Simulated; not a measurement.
# The cost of calculations on GaBr6

GaBr6 has 7 atoms, and is taken here with a charge of −3 and with spin multiplicity 1. A run at the RPA@PBE/def2-SVPD level (284 basis functions) finished in 30 s, on 4 threads of an Intel Xeon at 2.7 GHz, building on an earlier run.

Neighbour distances: Ga–Br 2.64 Å. Single points, run with an electronic-structure code. Settings: no search from other starts; started from an earlier run. Hardware for each run: 4 threads of an Intel Xeon at 2.7 GHz.

| Method | Basis | Energy (hartree) | Correlation energy (hartree) | HOMO–LUMO gap (eV) | Wall time | Notes |
| --- | --- | --- | --- | --- | --- | --- |
| PBE-D4 | def2-SVPD (284 functions) | −17365.31599 | – | 2.27 | 7.0 s |  |
| r²SCAN-D4 | def2-SVP (224 functions) | −17367.79061 | – | 3.19 | 7.5 s |  |
| PBE0-D4 | def2-SVPD (284 functions) | −17365.88910 | – | 4.02 | 26 s |  |
| MP2 | def2-SVPD (284 functions) | −17357.49105 | −1.69556 | – | 34 s | 63 frozen orbitals |
| RPA@PBE | def2-SVPD (284 functions) | −17358.07597 | −2.38450 | – | 30 s | 63 frozen orbitals |

No ratio to PBE-D4/def2-SVPD is drawn for the higher levels, because of different settings or a start from an earlier run. The highest filled level lies above zero in at least one run, where the extra charge is then held only by the finite basis.

The RPA@PBE/def2-SVPD run was launched with `dft run in.yaml --threads 4 --pin off --events-out ev --progress --plain --max-ram 4787MiB`.

Each time is the wall time of a single run on a shared host, where other jobs can slow it. The program was a development build of December 2026, and later builds may differ in speed. Results belong to these settings; their convergence is not shown here.
